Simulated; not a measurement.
# The cost of calculations on CdGeO3

The system is a crystal of composition CdGeO3. A run at the HSE06 level (10 atoms, 4×4×4 k mesh) finished in 6.3 min, on 4 threads of an Intel Xeon at 2.5 GHz (Skylake/Cascade Lake). Every run below took under ten minutes.

Cell: 10 atoms, space group R-3, edges of 5.810 Å, angles of 52.2°, 11.32 Å³ per atom. Single points with forces, stress and bands on a path, computed with an electronic-structure code. Settings: no spin polarisation. Each run used 4 threads of an Intel Xeon at 2.5 GHz (Skylake/Cascade Lake).

| Method | Basis | k mesh | Gap (eV) | Pressure (GPa) | Largest force (eV/Å) | Wall time | Notes |
| --- | --- | --- | --- | --- | --- | --- | --- |
| PBE | PAW, 420 eV | 6×6×6 | 1.73 | 7.7 | 0.315 | 17 s | also fields on a grid |
| r²SCAN | PAW, 500 eV | 6×6×6 | 2.33 | 0.0 | 0.002 | 25 s | also fields on a grid |
| HSE06 | PAW, 420 eV | 4×4×4 | 3.41 | −0.7 | 0.112 | 6.3 min |  |
| PBE0 | PAW, 420 eV | 4×4×4 | 4.12 | −0.8 | 0.109 | 6.3 min | also fields on a grid |

No ratio to PBE is drawn for r²SCAN, HSE06 or PBE0, since the runs differ in settings.

Starting cell: 10 atoms, space group R-3, edges of 5.891 Å, angles of 52.2°, 11.82 Å³ per atom. Relaxations of cell and atoms, computed with an electronic-structure code. Settings: a 6×6×6 k mesh; no spin polarisation. Hardware for each run: 4 threads of an Intel Xeon at 2.5 GHz (Skylake/Cascade Lake).

| Method | Basis | Relaxed volume (Å³/atom) | Gap (eV) | Wall time |
| --- | --- | --- | --- | --- |
| PBEsol | PAW, 420 eV | 11.34 | 1.62 | 61 s |
| r²SCAN | PAW, 500 eV | 11.32 | 2.33 | 2.0 min |

No ratio is drawn from the two times, since the runs differ in settings.

The HSE06 run was launched with `dft run input.yaml --threads 4 --pin off --max-ram 6451MiB --backend cpu --events-out ev --progress --plain --runs-dir out`.

Times are wall-clock times, each measured once on a host shared with other jobs, which makes it rough. The times of the program are those of a development build of December 2026. Gaps are read on the k mesh, which can miss the band edges. Results belong to these settings; their convergence is not shown here.
